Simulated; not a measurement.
How long does PBE0 take for C8H21NSn?

C8H21NSn has 31 atoms, and is taken here as neutral and with spin multiplicity 3, which need not be its ground state. A run at the PBE0-D4/def2-TZVP level (455 basis functions) finished in 95 s, on 4 threads of an Intel Xeon at 2.5 GHz. Every run below took under five minutes.

Neighbour distances include: Sn–N 2.07 Å, Sn–C 2.17 to 2.18 Å, C–N 1.44 Å, C–C 1.53 Å. Single points, computed with an electronic-structure code. Settings: def2-TZVP (455 functions); unrestricted; no search from other starts; core potential. Hardware for each run: 4 threads of an Intel Xeon at 2.5 GHz.

Method     Energy (hartree)  Wall time  Notes
PBE-D4     −586.00576        36 s       started from an earlier run
r²SCAN-D4  −586.35608        66 s       started from an earlier run
PBE0-D4    −586.06552        95 s

No ratio to PBE-D4 is drawn for r²SCAN-D4 or PBE0-D4, because of different settings or a start from an earlier run.

The PBE0-D4 run was launched with:
    dft run in.yaml --threads 4 --pin off --events-out ev --progress --plain --max-ram 6963MiB

Times are wall-clock times, each measured once on a host shared with other jobs, which makes it rough. The times of the program are those of a development build of December 2026. The results hold for the settings shown, and need not be converged.
